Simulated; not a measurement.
The cost of calculations on C2H6INSi

C2H6INSi (SMILES C[SiH](I)C=N) has 11 atoms, and is taken here as neutral and with spin multiplicity 1. A run at the CCSD(T)/def2-TZVPP level (269 basis functions) needed 3.1 min, on 4 threads of an Intel Xeon at 2.8 GHz. Every run below took under five minutes.

Neighbour distances include: Si–I 2.46 Å, Si–C 1.85 to 1.89 Å, C–N 1.27 Å, Si–H 1.49 Å. Single points, run with an electronic-structure code. Settings: core potential. Each one ran with 4 threads of an Intel Xeon at 2.8 GHz.

Method     Basis                       Energy (hartree)  Correlation energy (hartree)  HOMO–LUMO gap (eV)  Dipole (D)  Wall time  Notes
LDA        def2-TZVPP (269 functions)  −719.09257        –                             3.54                –           1.4 s
BLYP-D4    def2-TZVPP (269 functions)  −721.77332        –                             3.77                –           2.1 s
B97M-V     def2-TZVPP (269 functions)  −721.77305        –                             4.42                –           7.5 s
r²SCAN-D4  def2-TZVPP (269 functions)  −721.88228        –                             4.18                1.41        4.0 s      also forces
HSE06-D4   def2-TZVPP (269 functions)  −721.59163        –                             5.28                –           3.6 s
PBE0-D4    def2-TZVPP (269 functions)  −721.60790        –                             6.05                –           3.2 s
ωB97X-V    def2-TZVPP (269 functions)  −721.77210        –                             10.60               –           7.5 s
B2PLYP     def2-TZVPP (269 functions)  −721.46487        –                             –                   –           6.5 s      12 frozen orbitals
MP2        def2-QZVPP (503 functions)  −720.75739        −1.37061                      –                   –           29 s       12 frozen orbitals
RPA@PBE    def2-TZVPP (269 functions)  −721.02995        −1.71563                      –                   –           6.5 s      12 frozen orbitals
CCSD(T)    def2-TZVPP (269 functions)  −720.57331        −1.20278                      –                   –           3.1 min    12 frozen orbitals

At the same numerical settings on the same kind of machine, B2PLYP/def2-TZVPP took about 4.7 times as long as LDA/def2-TZVPP, RPA@PBE/def2-TZVPP about 4.7 times and CCSD(T)/def2-TZVPP about 130 times. No ratio to LDA/def2-TZVPP is drawn for r²SCAN-D4/def2-TZVPP or MP2/def2-QZVPP, since the runs differ in settings.

The CCSD(T)/def2-TZVPP run was launched with:
    dft run in.yaml --threads 4 --pin off --events-out ev --progress --plain --max-ram 10444MiB

Times are wall-clock times, each measured once on a host shared with other jobs, which makes it rough. The program was a development build of December 2026, and later builds may differ in speed. Unless noted, its times include a search for a lower state from other starts. The results hold for the settings shown, and need not be converged.
